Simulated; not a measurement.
# Timings for CH6FSi: PBE, CCSD(T) and more

CH6FSi (SMILES C[SiH3].[F-]) has 9 atoms, and is taken here with a charge of −1 and with spin multiplicity 1. A run at the CCSD(T)/def2-TZVPPD level (227 basis functions) finished in 55 s, on 4 threads of an Arm Neoverse V1. Every run below took under a minute.

Neighbour distances: Si–C 1.92 Å, Si–H 1.52 to 1.60 Å, C–H 1.09 to 1.10 Å. No bond of normal length joins F and CH6Si, which come within 3.43 Å. Single points, computed with an electronic-structure code. Settings: def2-TZVPPD (227 functions). Each one ran with 4 threads of an Arm Neoverse V1.

| Method | Energy (hartree) | Correlation energy (hartree) | HOMO–LUMO gap (eV) | Wall time | Notes |
| --- | --- | --- | --- | --- | --- |
| PBE-D4 | −430.80795 | – | – | 1.5 s |  |
| r²SCAN-D4 | −431.01107 | – | – | 2.7 s |  |
| B3LYP-D4 | −431.15416 | – | – | 2.3 s |  |
| PBE0-D4 | −430.83642 | – | 4.18 | 1.6 s |  |
| ωB97M-V | −431.02112 | – | – | 6.0 s |  |
| CCSD(T) | −430.42171 | −0.66819 | – | 55 s | 7 frozen orbitals |

At the same numerical settings on the same kind of machine, r²SCAN-D4 took about 1.8 times as long as PBE-D4, ωB97M-V about 4.0 times and CCSD(T) about 36 times.

The CCSD(T) run was launched with `dft run in.yaml --threads 4 --pin off --events-out ev --progress --plain --max-ram 9574MiB`.

Each time is the wall time of a single run on a host shared with other jobs, which makes it rough. The times of the program are those of a development build of December 2026. Unless noted, its times include a search for a lower state from other starts. The results hold for the settings shown, and need not be converged.
